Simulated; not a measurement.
Timings for TaAl47O72: PBE, HSE06 and more

The system is a supercell of composition TaAl47O72. A run at the HSE06 level (120 atoms, 1×1×1 k mesh) needed 79 s, on one NVIDIA H100 GPU and 4 threads of an AMD EPYC 7R13 (Zen 3).

Cell: 120 atoms, edges of 9.548, 9.548 and 13.014 Å, angles of 90°, 90° and 120°, 8.56 Å³ per atom. Single points with forces, populations and analysis of states, computed with an electronic-structure code. Settings: spin-polarised. Each run used one NVIDIA H100 GPU and 4 threads of an AMD EPYC 7R13 (Zen 3).

Method  Basis        k mesh         Gap (eV)  Largest force (eV/Å)  Net moment (μB)  Wall time  Notes
PBE     PAW, 420 eV  1×1×1 shifted  0.33      0.179                 2.00             8.8 s      symmetry off
r²SCAN  PAW, 500 eV  1×1×1 shifted  0.85      0.272                 2.00             15 s       symmetry off
HSE06   PAW, 420 eV  1×1×1          1.95      0.180                 2.00             79 s

No ratio to PBE is drawn for r²SCAN or HSE06, since the runs differ in settings.

The HSE06 run was launched with:
    dft run in.yaml --threads 4 --pin off --max-ram 61750MiB --runs-dir r --events-out ev --progress --plain --backend cuda --devices 0, --max-vram 37GiB

Each time is the wall time of a single run on a shared host, where other jobs can slow it. Other jobs may have used the GPU too. The program was a development build of December 2026, and later builds may differ in speed. With spin, its times can include a search for a lower state. Gaps lie between the cell's highest filled and lowest empty level on the k mesh. The 1×1×1 mesh is coarse, and a denser one would cost more. The results hold for the settings shown, and need not be converged.
